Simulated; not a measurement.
# C5H5BN2: results and run times by method

C5H5BN2 (SMILES Bc1cn(C#C)cn1) has 13 atoms, and is taken here as neutral and with spin multiplicity 1. A run at the r²SCAN-D4/def2-SVP level (137 basis functions) finished in 2.1 s, on 2 threads of an Intel Xeon 6975P-C (Granite Rapids).

Neighbour distances include: C–N 1.29 to 1.38 Å, C–C 1.20 to 1.38 Å, B–C 1.53 Å, C–H 1.05 to 1.07 Å. Single points, run with an electronic-structure code. Hardware for each run: 2 threads of an Intel Xeon 6975P-C (Granite Rapids).
- r²SCAN-D4 (def2-SVP, 137 functions; no search from other starts): 2.1 s; energy −327.34750 hartree, HOMO–LUMO gap 4.20 eV
- HF (STO-3G, 45 functions): 0.26 s; energy −321.65642 hartree

No cost ratio is given, since the runs differ in settings.

The r²SCAN-D4/def2-SVP run was launched with `dft run input.yaml --threads 2 --pin off --max-ram 5220MiB --events-out events.jsonl --progress --plain --runs-dir runs`.

Each time is the wall time of a single run on a host shared with other jobs, which makes it rough. The times of the program are those of a development build of December 2026. Unless noted, its times include a search for a lower state from other starts. Results belong to these settings; their convergence is not shown here.
